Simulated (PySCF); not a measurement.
# C3H6F3NSi: results and run times by method

C3H6F3NSi (SMILES C=C([SiH2]N)C(F)(F)F) has 14 atoms, and is taken here as neutral and with spin multiplicity 1. An NMR calculation at the PBE0/pcSseg-1 level (173 basis functions) took 49 s in PySCF, on 1 thread of an Arm Neoverse N1. Every run below took under a minute.

Neighbour distances include: Si–N 1.73 Å, Si–C 1.89 Å, C–F 1.34 Å, C–C 1.34 to 1.50 Å. NMR calculations, computed with PySCF 2.14.0 (with in-house routines). Settings: pcSseg-1 (173 functions); density fitting. Hardware for each run: 1 thread of an Arm Neoverse N1.
- PBE0 (also field gradients and fields on a grid): 49 s; mean C shielding 44.2 ppm, mean H shielding 27.26 ppm, HOMO–LUMO gap 6.75 eV
- ωB97X-D: 49 s; mean C shielding 43.8 ppm, mean H shielding 27.39 ppm, HOMO–LUMO gap 10.50 eV

No ratio is drawn from the two times, since the runs differ in settings.

Each time is the wall time of a single run on a shared host, where other jobs can slow it. The results hold for the settings shown, and need not be converged.
